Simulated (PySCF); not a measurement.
# How long does PBE0 take for C3H4O2?

C3H4O2 (SMILES O=C1COC1) has 9 atoms, and is taken here as neutral and with spin multiplicity 1. An NMR calculation at the PBE0/pcSseg-1 level (105 basis functions) needed 6.6 s in PySCF, on 1 thread of an Arm Neoverse V1. Every run below took under a minute.

Neighbour distances: C–O 1.19 to 1.43 Å, C–C 1.52 Å, C–H 1.11 Å. NMR calculations, run with PySCF 2.14.0 (with in-house routines). Settings: density fitting. Each run used 1 thread of an Arm Neoverse V1.

| Method | Basis | Mean C shielding (ppm) | Mean H shielding (ppm) | HOMO–LUMO gap (eV) | Wall time | Notes |
| --- | --- | --- | --- | --- | --- | --- |
| KT2 | pcSseg-2 (236 functions) | 50.5 | 25.69 | 4.22 | 31 s |  |
| PBE0 | pcSseg-1 (105 functions) | 52.3 | 25.96 | 6.75 | 6.6 s | also field gradients |

No cost ratio is given, since the runs differ in settings.

Times are wall-clock times, each measured once on a shared host, where other jobs can slow it. The results hold for the settings shown, and need not be converged.
